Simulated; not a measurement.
# AlN2H3 at 3 levels of theory: results, times and hardware

AlN2H3 (SMILES [NH]1[NH][AlH]1) has 6 atoms, and is taken here as neutral and with spin multiplicity 1. A run at the CCSD(T)/def2-TZVPP level (146 basis functions) finished in 9.0 s, on 2 threads of an Arm Neoverse V2. Every run below took under ten seconds.

Neighbour distances: Al–N 1.76 Å, N–N 1.58 Å, Al–H 1.52 Å, N–H 1.01 Å. Single points, computed with an electronic-structure code. Each run used 2 threads of an Arm Neoverse V2.

| Method | Basis | Energy (hartree) | Wall time | Notes |
| --- | --- | --- | --- | --- |
| r²SCAN-D4 | def2-SVP (61 functions) | −353.40331 | 0.78 s | no search from other starts |
| HF | STO-3G (22 functions) | −348.14563 | 0.06 s |  |

No cost ratio is given, since the runs differ in settings.

Another geometry was used too. Neighbour distances: Al–N 1.77 Å, N–N 1.62 Å, Al–H 1.57 Å, N–H 1.02 Å. Single point, run with an electronic-structure code. Settings: def2-TZVPP (146 functions). CCSD(T) (7 frozen orbitals) took 9.0 s on 2 threads of an Arm Neoverse V2. Result: energy −353.07486 hartree, correlation energy −0.53936 hartree.

The CCSD(T)/def2-TZVPP run was launched with `dft run input.yaml --threads 2 --pin off --max-ram 4350MiB --events-out events.jsonl --progress --plain --runs-dir runs`.

Each time is the wall time of a single run on a shared host, where other jobs can slow it. The program was a development build of December 2026, and later builds may differ in speed. Unless noted, its times include a search for a lower state from other starts. The results hold for the settings shown, and need not be converged.
